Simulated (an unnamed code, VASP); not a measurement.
# The cost of calculations on Ti

The system is a wire of composition Ti. A relaxation of the atoms and part of the cell at the r²SCAN level (1 atom, 1×1×25 k mesh) needed 2.1 min in the unnamed code, on 2 threads of an Intel Xeon Platinum 8259CL (Cascade Lake).

Starting cell: 1 atom, edges of 9.000, 9.300 and 2.535 Å, angles of 90°. Relaxation of the atoms and part of the cell, computed with the unnamed code. Further output: populations and fields on a grid. Settings: plane waves to 500 eV with PAW; a 1×1×25 k mesh; spin-polarised. r²SCAN took 2.1 min on 2 threads of an Intel Xeon Platinum 8259CL (Cascade Lake). Result: no gap, net moment 3.12 μB.

Another structure of this composition: 1 atom, edges of 9.000, 9.300 and 2.229 Å, angles of 90°. Single point with populations, computed with VASP 6.6.1. Settings: plane waves to 520 eV with PAW (Ti_sv); a 1×1×25 k mesh; spin-polarised; PBE. Result: no gap, net moment 0.80 μB.

A busy host probably lengthened the run of PBE.

The r²SCAN run was launched with `dft run input.yaml --threads 2 --pin off --max-ram 5120MiB --backend cpu --events-out ev --progress --plain --runs-dir out`.

Each time is the wall time of a single run on a shared host, where other jobs can slow it. The unnamed code was a development build of December 2026, and later builds may differ in speed. With spin, its times can include a search for a lower state. The 1×1×25 mesh is coarse, and a denser one would cost more. Some runs may not have reached the lowest state. The results hold for the settings shown, and need not be converged.
